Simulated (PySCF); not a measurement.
The cost of calculations on C3H3CeO2

C3H3CeO2 has 9 atoms, and is taken here with a charge of +1 and with spin multiplicity 1. A run at the B3LYP level (116 basis functions) needed 6.2 s in PySCF, on 2 threads of an Arm Neoverse V2, building on an earlier run.

Neighbour distances include: Ce–O 2.35 Å, Ce–C 3.38 Å, C–O 1.27 Å, C–C 1.40 Å. Single points with forces, computed with PySCF 2.14.0. Settings: Ce lcecp-0-SVP with ECP48, O def2-SVP, C def2-SVP, H def2-SVP (116 functions); density fitting; 2 f electrons in the core, outside the multiplicity; started from an earlier run. Each one ran with 2 threads of an Arm Neoverse V2.

Method  Energy (hartree)  HOMO–LUMO gap (eV)  Wall time
TPSS    −292.97757        3.27                10 s
B3LYP   −292.93405        4.51                6.2 s

No cost ratio is given, because of a start from an earlier run.

The B3LYP run was launched with:
    OMP_NUM_THREADS=2 python run.py

Each time is the wall time of a single run on a shared host, where other jobs can slow it. Results belong to these settings; their convergence is not shown here.
